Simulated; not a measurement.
C3H9AlF2Si: results and run times by method

C3H9AlF2Si has 16 atoms, and is taken here with a charge of +1 and with spin multiplicity 2. A run at the CCSD(T)/def2-TZVPP level (365 basis functions) took 94 s, on one NVIDIA H100 GPU and 2 threads of an AMD EPYC 7R13 (Zen 3). Every run below took under five minutes.

Neighbour distances: Al–Si 2.45 Å, Al–F 1.65 Å, Si–C 1.88 Å, C–H 1.09 Å. Single points, computed with an electronic-structure code. Settings: unrestricted. Each run used one NVIDIA H100 GPU and 2 threads of an AMD EPYC 7R13 (Zen 3).

Method     Basis                       Energy (hartree)  Correlation energy (hartree)  Wall time  Notes
PBE-D4     def2-TZVPP (365 functions)  −850.71737        –                             4.5 s
r²SCAN-D4  def2-TZVPP (365 functions)  −851.15019        –                             4.8 s
B3LYP-D4   def2-TZVPP (365 functions)  −851.41895        –                             4.0 s
PBE0-D4    def2-TZVPP (365 functions)  −850.78174        –                             4.0 s
ωB97M-V    def2-TZVPP (365 functions)  −851.18205        –                             9.5 s
B2PLYP     def2-TZVPP (365 functions)  −850.89055        –                             6.0 s      15 frozen orbitals
MP2        def2-QZVPP (695 functions)  −849.92899        −1.30314                      12 s       15 frozen orbitals
CCSD(T)    def2-TZVPP (365 functions)  −849.89821        −1.30497                      94 s       15 frozen orbitals

No ratio to PBE-D4/def2-TZVPP is drawn for the higher levels, because of different settings or searches for a lower state.

The CCSD(T)/def2-TZVPP run was launched with:
    dft run in.yaml --threads 2 --pin off --events-out ev --progress --plain --max-ram 20480MiB --backend cuda --devices 0, --max-vram 18GiB

Times are wall-clock times, each measured once on a shared host, where other jobs can slow it. Other jobs may have used the GPU too. The times of the program are those of a development build of December 2026. Unless noted, its times include a search for a lower state from other starts. The results hold for the settings shown, and need not be converged.
